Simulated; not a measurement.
Timings for NaGa63O95: PBE, HSE06 and more

The system is a supercell of composition NaGa63O95. A run at the HSE06 level (159 atoms, 1×1×1 k mesh) finished in 35 s, on one NVIDIA H100 GPU and 4 threads of an AMD EPYC 7R13 (Zen 3), building on an earlier run. Every run below took under a minute.

Cell: 159 atoms, edges of 12.456, 12.333 and 11.754 Å, angles of 90°, 103.7° and 90°, 11.03 Å³ per atom. Single points with forces, computed with an electronic-structure code. Settings: no spin polarisation. Each run used one NVIDIA H100 GPU and 4 threads of an AMD EPYC 7R13 (Zen 3).

Method  Basis                         k mesh         Gap (eV)  Largest force (eV/Å)  Wall time  Notes
PBE     PAW (an earlier set), 420 eV  2×2×2 shifted  2.34      0.044                 42 s       started from an earlier run; also populations and analysis of states
r²SCAN  PAW (an earlier set), 500 eV  1×1×1          2.29      0.354                 36 s
HSE06   PAW (an earlier set), 420 eV  1×1×1          3.42      0.452                 35 s       started from an earlier run; also populations and analysis of states

No ratio to PBE is drawn for r²SCAN or HSE06, since the runs differ in settings.

Times are wall-clock times, each measured once on a shared host, where other jobs can slow it. Other jobs may have used the GPU too. The times of the program are those of a development build of December 2026. Gaps lie between the cell's highest filled and lowest empty level on the k mesh. The results hold for the settings shown, and need not be converged.
